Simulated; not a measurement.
# Si2H3S at 6 levels of theory: results, times and hardware

Si2H3S (SMILES [SiH]1[SiH2]S1) has 6 atoms, and is taken here as neutral and with spin multiplicity 2. A run at the CCSD(T)/def2-TZVPP level (168 basis functions) needed 61 s, on 2 threads of an Arm Neoverse V2.

Neighbour distances: Si–S 2.15 to 2.16 Å, Si–Si 2.25 Å, Si–H 1.48 to 1.50 Å. Single points, computed with an electronic-structure code. Settings: def2-TZVPP (168 functions); unrestricted. Each one ran with 2 threads of an Arm Neoverse V2.

| Method | Energy (hartree) | Correlation energy (hartree) | Wall time | Notes |
| --- | --- | --- | --- | --- |
| PBE-D4 | −978.53263 | – | 2.9 s |  |
| r²SCAN-D4 | −978.91934 | – | 7.0 s |  |
| B3LYP-D4 | −979.06076 | – | 4.4 s |  |
| PBE0-D4 | −978.61893 | – | 4.5 s |  |
| ωB97M-V | −978.92122 | – | 15 s |  |
| CCSD(T) | −977.61878 | −0.45667 | 61 s | 15 frozen orbitals |

No ratio to PBE-D4 is drawn for the higher levels, because of different settings or searches for a lower state.

The CCSD(T) run was launched with `dft run in.yaml --threads 2 --pin off --events-out ev --progress --plain --max-ram 4352MiB`.

Times are wall-clock times, each measured once on a host shared with other jobs, which makes it rough. The program was a development build of December 2026, and later builds may differ in speed. Unless noted, its times include a search for a lower state from other starts. The results hold for the settings shown, and need not be converged.
